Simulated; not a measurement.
# GaSi2H2OCl at 2 levels of theory: results, times and hardware

GaSi2H2OCl has 7 atoms, and is taken here as neutral and with spin multiplicity 1. A run at the r²SCAN-D4/def2-SVP level (110 basis functions) finished in 1.8 s, on 2 threads of an Intel Xeon 6975P-C (Granite Rapids). Every run below took under ten seconds.

Neighbour distances: Ga–Cl 2.24 Å, Ga–Si 2.73 Å, Si–O 1.58 to 1.65 Å, Si–H 1.47 to 1.49 Å. Single points, computed with an electronic-structure code. Each one ran with 2 threads of an Intel Xeon 6975P-C (Granite Rapids).

| Method | Basis | Energy (hartree) | HOMO–LUMO gap (eV) | Wall time | Notes |
| --- | --- | --- | --- | --- | --- |
| r²SCAN-D4 | def2-SVP (110 functions) | −3039.73353 | 1.03 | 1.8 s | no search from other starts |
| HF | STO-3G (52 functions) | −3001.58895 | – | 1.4 s |  |

No ratio is drawn from the two times, since the runs differ in settings.

The r²SCAN-D4/def2-SVP run was launched with `dft run input.yaml --threads 2 --pin off --max-ram 4350MiB --events-out events.jsonl --progress --plain --runs-dir runs`.

Times are wall-clock times, each measured once on a host shared with other jobs, which makes it rough. The program was a development build of December 2026, and later builds may differ in speed. Unless noted, its times include a search for a lower state from other starts. Results belong to these settings; their convergence is not shown here.
